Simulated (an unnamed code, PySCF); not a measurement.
Timings for C4H5F3O: r²SCAN and more

C4H5F3O (SMILES FC(F)C1OCC1F) has 13 atoms, and is taken here as neutral and with spin multiplicity 1.

Neighbour distances: C–F 1.35 to 1.36 Å, C–O 1.42 to 1.43 Å, C–C 1.53 to 1.54 Å, C–H 1.09 to 1.10 Å. Single points, computed with the unnamed code. Hardware for each run: 4 threads of an Arm Neoverse V2.

Method     Basis                     Energy (hartree)  Wall time  Notes
r²SCAN-D4  def2-SVP (137 functions)  −529.47819        1.8 s      no search from other starts
HF         STO-3G (45 functions)     −520.46882        0.16 s

No ratio is drawn from the two times, since the runs differ in settings.

Another geometry was used too. Neighbour distances: C–F 1.34 to 1.37 Å, C–O 1.42 to 1.43 Å, C–C 1.53 to 1.54 Å, C–H 1.09 to 1.10 Å. NMR calculation, run with PySCF 2.14.0 (with in-house routines). Settings: pcSseg-1 (161 functions); density fitting; PBE0. Result: mean C shielding 92.8 ppm, mean H shielding 26.31 ppm, HOMO–LUMO gap 8.96 eV.

The r²SCAN-D4/def2-SVP run was launched with:
    dft run input.yaml --threads 4 --pin off --max-ram 7830MiB --events-out events.jsonl --progress --plain --runs-dir runs

Times are wall-clock times, each measured once on a shared host, where other jobs can slow it. The unnamed code was a development build of December 2026, and later builds may differ in speed. Unless noted, its times include a search for a lower state from other starts. Results belong to these settings; their convergence is not shown here.
